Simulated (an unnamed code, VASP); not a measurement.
What r²SCAN cost for PbF2

The system is a crystal of composition PbF2. A relaxation of cell and atoms at the r²SCAN+rVV10 level (3 atoms, 12×12×6 k mesh) took 52 s in the unnamed code, on 2 threads of an Intel Xeon Platinum 8488C (Sapphire Rapids).

Starting cell: 3 atoms, space group P-3m1, edges of 3.914, 3.914 and 4.570 Å, angles of 90°, 90° and 120°, 20.21 Å³ per atom. Relaxation of cell and atoms, run with the unnamed code. Settings: plane waves to 500 eV with PAW; a 12×12×6 k mesh; no spin polarisation. r²SCAN+rVV10 took 52 s on 2 threads of an Intel Xeon Platinum 8488C (Sapphire Rapids). Result: relaxed volume 16.74 Å³/atom, gap 2.43 eV.

The cell is the same as at the start above. Single point with forces, stress and fields on a grid, computed with VASP 6.6.1. Settings: plane waves to 600 eV with PAW (F, Pb_d); a 9×9×4 k mesh; no spin polarisation; PBEsol. Result: gap 2.72 eV, pressure −0.2 GPa.

The r²SCAN+rVV10 run was launched with:
    dft run input.yaml --threads 2 --pin off --max-ram 2211MiB --backend cpu --events-out ev --progress --plain --runs-dir out

Each time is the wall time of a single run on a shared host, where other jobs can slow it. The times of the unnamed code are those of a development build of December 2026. Gaps are read on the k mesh, which can miss the band edges. Results belong to these settings; their convergence is not shown here.
